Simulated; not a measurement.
# The cost of calculations on C7H19NV

C7H19NV has 28 atoms, and is taken here with a charge of −1 and with spin multiplicity 3, which need not be its ground state. A run at the PBE-QIDH/def2-TZVP level (407 basis functions) took 85 s, on 6 threads of an Intel Xeon at 2.5 GHz, building on an earlier run. Every run below took under five minutes.

Neighbour distances include: V–N 1.82 Å, V–C 2.03 to 2.84 Å, C–N 1.46 Å, C–C 1.53 Å. Single points, run with an electronic-structure code. Settings: def2-TZVP (407 functions); unrestricted; no search from other starts. Hardware for each run: 6 threads of an Intel Xeon at 2.5 GHz.

| Method | Energy (hartree) | Wall time | Notes |
| --- | --- | --- | --- |
| PBE-D4 | −1276.39399 | 19 s | started from an earlier run |
| PBE0-D4 | −1276.45156 | 88 s |  |
| PBE-QIDH | −1276.22202 | 85 s | 13 frozen orbitals; started from an earlier run |

No ratio to PBE-D4 is drawn for PBE0-D4 or PBE-QIDH, because of different settings or a start from an earlier run. The highest filled level lies above zero in at least one run, where the extra charge is then held only by the finite basis.

The PBE-QIDH run was launched with `dft run in.yaml --threads 6 --pin off --events-out ev --progress --plain --max-ram 7833MiB`.

Times are wall-clock times, each measured once on a host shared with other jobs, which makes it rough. The times of the program are those of a development build of December 2026. The results hold for the settings shown, and need not be converged.
